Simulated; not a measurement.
CH7F2NOSi2 at 8 levels of theory: results, times and hardware

CH7F2NOSi2 (SMILES CN([SiH2]O)[SiH](F)F) has 14 atoms, and is taken here as neutral and with spin multiplicity 1. A run at the CCSD(T)/def2-TZVPP level (337 basis functions) finished in 20 s, on one NVIDIA H100 GPU and 2 threads of an AMD EPYC 7R13 (Zen 3). Every run below took under a minute.

Neighbour distances include: Si–F 1.59 to 1.60 Å, Si–O 1.64 Å, Si–N 1.70 to 1.73 Å, C–N 1.47 Å. Single points, computed with an electronic-structure code. Each run used one NVIDIA H100 GPU and 2 threads of an AMD EPYC 7R13 (Zen 3).

Method     Basis                       Energy (hartree)  Correlation energy (hartree)  HOMO–LUMO gap (eV)  Dipole (D)  Wall time  Notes
PBE-D4     def2-TZVPP (337 functions)  −950.69847        –                             5.44                1.46        9.5 s      also forces
r²SCAN-D4  def2-TZVPP (337 functions)  −951.17047        –                             6.18                1.50        7.5 s      also forces
PBE0-D4    def2-TZVPP (337 functions)  −950.76910        –                             7.70                –           7.0 s
ωB97M-V    def2-TZVPP (337 functions)  −951.24081        –                             11.67               1.52        15 s       also forces
ωB97X-V    def2-TZVPP (337 functions)  −951.18007        –                             12.12               –           7.0 s
B2PLYP     def2-TZVPP (337 functions)  −950.92282        –                             –                   –           12 s       15 frozen orbitals
MP2        def2-QZVPP (635 functions)  −949.95258        −1.47366                      –                   –           15 s       15 frozen orbitals
CCSD(T)    def2-TZVPP (337 functions)  −949.88844        −1.44684                      –                   –           20 s       15 frozen orbitals

No ratio to PBE-D4/def2-TZVPP is drawn for the higher levels, because of different settings or a GPU on a shared host.

The CCSD(T)/def2-TZVPP run was launched with:
    dft run in.yaml --threads 2 --pin off --events-out ev --progress --plain --max-ram 32768MiB --backend cuda --devices 0, --max-vram 18GiB

Each time is the wall time of a single run on a host shared with other jobs, which makes it rough. Other jobs may have used the GPU too. The program was a development build of December 2026, and later builds may differ in speed. Unless noted, its times include a search for a lower state from other starts. Results belong to these settings; their convergence is not shown here.
